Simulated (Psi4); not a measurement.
# What r²SCAN and PBE0 cost for C4H8O

C4H8O (SMILES C1CCOC1) has 13 atoms, and is taken here as neutral and with spin multiplicity 3, which need not be its ground state. A run at the PBE0/6-31G* level (86 basis functions) needed 50 s in Psi4, on 1 thread of an Intel Xeon 6975P-C (Granite Rapids). Every run below took under five minutes.

Neighbour distances: C–O 1.42 Å, C–C 1.52 Å, C–H 1.09 to 1.10 Å. Single points with forces, run with Psi4 1.11. Settings: 6-31G* (86 functions); unrestricted. Each one ran with 1 thread of an Intel Xeon 6975P-C (Granite Rapids).
- M06-L: 1.7 min; energy −232.11005 hartree, dipole 0.76 D
- r²SCAN: 1.9 min; energy −232.01226 hartree, dipole 0.84 D
- PBE0: 50 s; energy −231.87823 hartree, dipole 0.71 D

No ratio to M06-L is drawn for PBE0, since the runs differ in settings.

The PBE0 run was launched with `psi4 --qcschema c4h8o.json -n 1 --memory 1600MB`.

Each time is the wall time of a single run on a shared host, where other jobs can slow it. The results hold for the settings shown, and need not be converged.
